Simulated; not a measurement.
What HF and r²SCAN cost for C2H5BBe

C2H5BBe has 9 atoms, and is taken here as neutral and with spin multiplicity 1. A run at the r²SCAN-D4/def2-SVP level (76 basis functions) needed 1.7 s, on 1 thread of an Arm Neoverse V2. Every run below took under ten seconds.

Neighbour distances include: C–C 1.48 Å, B–C 1.38 Å, Be–C 1.81 Å, Be–B 1.63 Å. No bond of normal length joins C2H3BBe, H and H, which come within 0.78 Å. Single points, computed with an electronic-structure code. Hardware for each run: 1 thread of an Arm Neoverse V2.

Method     Basis                    Energy (hartree)  Wall time  Notes
r²SCAN-D4  def2-SVP (76 functions)  −118.44684        1.7 s      no search from other starts
HF         STO-3G (25 functions)    −116.26989        0.12 s

No cost ratio is given, since the runs differ in settings.

The r²SCAN-D4/def2-SVP run was launched with:
    dft run input.yaml --threads 1 --pin off --max-ram 2610MiB --events-out events.jsonl --progress --plain --runs-dir runs

Times are wall-clock times, each measured once on a host shared with other jobs, which makes it rough. The program was a development build of December 2026, and later builds may differ in speed. Unless noted, its times include a search for a lower state from other starts. The results hold for the settings shown, and need not be converged.
